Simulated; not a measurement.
# Timings for AlSiH4Cl2F: PBE, CCSD(T) and more

AlSiH4Cl2F has 9 atoms, and is taken here as neutral and with spin multiplicity 1. A run at the CCSD(T)/def2-TZVPP level (255 basis functions) needed 40 s, on 8 threads of a virtual AMD Turin.

Neighbour distances include: Al–Cl 2.10 to 2.16 Å, Al–Si 2.43 Å, Al–F 2.04 Å, Si–H 1.49 Å. The geometry need not be a minimum. Single points, run with an electronic-structure code. Each run used 8 threads of a virtual AMD Turin.

| Method | Basis | Energy (hartree) | Correlation energy (hartree) | HOMO–LUMO gap (eV) | Wall time | Notes |
| --- | --- | --- | --- | --- | --- | --- |
| BLYP-D4 | def2-TZVPP (255 functions) | −1554.81142 | – | – | 1.4 s |  |
| PBE-D4 | def2-TZVPP (255 functions) | −1554.06106 | – | – | 1.2 s |  |
| B97M-V | def2-TZVPP (255 functions) | −1554.41228 | – | – | 3.0 s |  |
| r²SCAN-D4 | def2-TZVPP (255 functions) | −1554.66746 | – | – | 1.9 s |  |
| HF | STO-3G (45 functions) | −1534.33841 | – | – | 0.25 s |  |
| B3LYP-D4 | def2-TZVPP (255 functions) | −1554.90809 | – | – | 1.7 s |  |
| PBE0-D4 | def2-TZVPP (255 functions) | −1554.19018 | – | 7.22 | 2.0 s |  |
| ωB97M-V | def2-TZVPP (255 functions) | −1554.70294 | – | – | 3.7 s |  |
| PBE-QIDH | def2-TZVPP (255 functions) | −1553.83528 | – | – | 2.9 s | 21 frozen orbitals |
| MP2 | def2-QZVPP (457 functions) | −1552.84462 | −0.93227 | – | 7.0 s | 21 frozen orbitals |
| RPA@PBE | def2-TZVPP (255 functions) | −1553.22028 | −1.42100 | – | 2.6 s | 21 frozen orbitals |
| CCSD(T) | def2-TZVPP (255 functions) | −1552.81123 | −0.94504 | – | 40 s | 21 frozen orbitals |

With matching settings and hardware, PBE-QIDH/def2-TZVPP took about 2.4 times as long as PBE-D4/def2-TZVPP, RPA@PBE/def2-TZVPP about 2.1 times and CCSD(T)/def2-TZVPP about 33 times. No ratio to PBE-D4/def2-TZVPP is drawn for MP2/def2-QZVPP, since the runs differ in settings.

The CCSD(T)/def2-TZVPP run was launched with `dft run in.yaml --threads 8 --pin off --events-out ev --progress --plain --max-ram 19148MiB`.

Each time is the wall time of a single run on a shared host, where other jobs can slow it. The program was a development build of December 2026, and later builds may differ in speed. Unless noted, its times include a search for a lower state from other starts. The results hold for the settings shown, and need not be converged.
